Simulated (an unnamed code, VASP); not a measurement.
# The cost of calculations on In4SbAs3

The system is a crystal of composition In4SbAs3. A run at the HSE06 level (8 atoms, 2×2×2 k mesh) took 26 min in VASP, with 1 MPI rank on an Intel Xeon Platinum 8481C (Sapphire Rapids).

Cell: 8 atoms, space group P-43m, edges of 6.225 Å, angles of 90°, 30.16 Å³ per atom. Single points with forces and stress, computed with VASP 6.6.1. Settings: no spin polarisation.
- PBE (plane waves to 520 eV with PAW (As, In_d, Sb); 4×4×4 mesh): 71 s with 1 MPI rank on an Intel Xeon 6975P-C (Granite Rapids); no gap, pressure 1.8 GPa, largest force 0.001 eV/Å
- r²SCAN (plane waves to 520 eV with PAW (As, In_d, Sb); 4×4×4 mesh): 4.8 min with 1 MPI rank on an Intel Xeon 6975P-C (Granite Rapids); no gap, pressure 0.0 GPa, largest force 0.006 eV/Å
- HSE06 (plane waves to 400 eV with PAW (As, In_d, Sb); 2×2×2 mesh; also fields on a grid): 26 min with 1 MPI rank on an Intel Xeon Platinum 8481C (Sapphire Rapids); gap 0.19 eV, pressure −0.4 GPa, largest force 0.093 eV/Å

No ratio to PBE is drawn for r²SCAN or HSE06, since the runs differ in hardware or settings. The times of r²SCAN and HSE06 include a first step with PBE, which took 55 s and 45 s.

Starting cell: 8 atoms, space group P-43m, edges of 6.301 Å, angles of 90°, 31.27 Å³ per atom. Relaxation of cell and atoms, computed with the unnamed code. Settings: plane waves to 500 eV with PAW; a 4×4×4 k mesh; no spin polarisation; r²SCAN. Result: relaxed volume 30.16 Å³/atom, no gap.

Each step of the HSE06 run was launched with `mpirun -np 1 vasp_std > vasp.out`.

Times are wall-clock times, each measured once on a shared host, where other jobs can slow it. Gaps are read on the k mesh, which can miss the band edges. The results hold for the settings shown, and need not be converged.
